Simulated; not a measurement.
# What HF and r²SCAN cost for CH5AlB

CH5AlB has 8 atoms, and is taken here as neutral and with spin multiplicity 2. A run at the r²SCAN-D4/def2-SVP level (71 basis functions) finished in 2.5 s, on 1 thread of an Intel Xeon at 2.7 GHz. Every run below took under ten seconds.

Neighbour distances include: Al–C 2.09 Å, B–C 1.37 Å, Al–H 1.56 to 1.63 Å, C–H 1.08 Å. Single points, run with an electronic-structure code. Settings: unrestricted. Each run used 1 thread of an Intel Xeon at 2.7 GHz.
- r²SCAN-D4 (def2-SVP, 71 functions; no search from other starts): 2.5 s; energy −308.04671 hartree
- HF (STO-3G, 24 functions): 0.22 s; energy −303.49941 hartree

No cost ratio is given, since the runs differ in settings.

The r²SCAN-D4/def2-SVP run was launched with `dft run input.yaml --threads 1 --pin off --max-ram 2610MiB --events-out events.jsonl --progress --plain --runs-dir runs`.

Each time is the wall time of a single run on a host shared with other jobs, which makes it rough. The program was a development build of December 2026, and later builds may differ in speed. Unless noted, its times include a search for a lower state from other starts. The results hold for the settings shown, and need not be converged.
